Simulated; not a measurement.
# C5H6BF at 2 levels of theory: results, times and hardware

C5H6BF (SMILES CC1=CBC=C1F) has 13 atoms, and is taken here as neutral and with spin multiplicity 1. A run at the r²SCAN-D4/def2-SVP level (128 basis functions) took 2.2 s, on 2 threads of an Intel Xeon Platinum 8259CL (Cascade Lake).

Neighbour distances include: C–F 1.34 Å, C–C 1.33 to 1.50 Å, B–C 1.57 Å, C–H 1.08 to 1.09 Å. Single points, run with an electronic-structure code. Hardware for each run: 2 threads of an Intel Xeon Platinum 8259CL (Cascade Lake).

| Method | Basis | Energy (hartree) | HOMO–LUMO gap (eV) | Wall time | Notes |
| --- | --- | --- | --- | --- | --- |
| r²SCAN-D4 | def2-SVP (128 functions) | −318.36328 | 2.08 | 2.2 s | no search from other starts |
| HF | STO-3G (41 functions) | −312.87210 | – | 0.38 s |  |

No ratio is drawn from the two times, since the runs differ in settings.

The r²SCAN-D4/def2-SVP run was launched with `dft run input.yaml --threads 2 --pin off --max-ram 5220MiB --events-out events.jsonl --progress --plain --runs-dir runs`.

Times are wall-clock times, each measured once on a host shared with other jobs, which makes it rough. The times of the program are those of a development build of December 2026. Unless noted, its times include a search for a lower state from other starts. The results hold for the settings shown, and need not be converged.
